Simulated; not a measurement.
# Timings for BC63H: PBEsol and HSE06

The system is a supercell of composition BC63H with a charge of −1 per cell. A run at the HSE06 level (65 atoms, 1×1×1 shifted k mesh) finished in 93 s, on 7 threads of an Arm Neoverse V2.

Cell: 65 atoms, edges of 7.108 Å, angles of 90°, 5.52 Å³ per atom. Single point with forces, populations and analysis of states, run with an electronic-structure code. Settings: plane waves to 420 eV with PAW; a 1×1×1 shifted k mesh; spin-polarised; symmetry off. HSE06 took 93 s on 7 threads of an Arm Neoverse V2. Result: largest force 0.230 eV/Å.

At one k point in this cell, the results of HSE06 may be off.

Starting cell: 65 atoms, edges of 7.108 Å, angles of 90°, 5.52 Å³ per atom. Its atoms' positions may differ from those above. Relaxation of the atoms, run with an electronic-structure code. Further output: populations. Settings: plane waves to 420 eV with PAW; a 1×1×1 shifted k mesh; spin-polarised; symmetry off. PBEsol took 20 s on 7 threads of an Arm Neoverse V2. Result: gap 0.54 eV, net moment 1.00 μB.

The HSE06 run was launched with `dft run in.yaml --threads 7 --pin off --max-ram 13300MiB --runs-dir r --events-out ev --progress --plain`.

Each time is the wall time of a single run on a host shared with other jobs, which makes it rough. The program was a development build of December 2026, and later builds may differ in speed. With spin, its times can include a search for a lower state. Gaps lie between the cell's highest filled and lowest empty level on the k mesh. The 1×1×1 mesh is coarse, and a denser one would cost more. The results hold for the settings shown, and need not be converged.
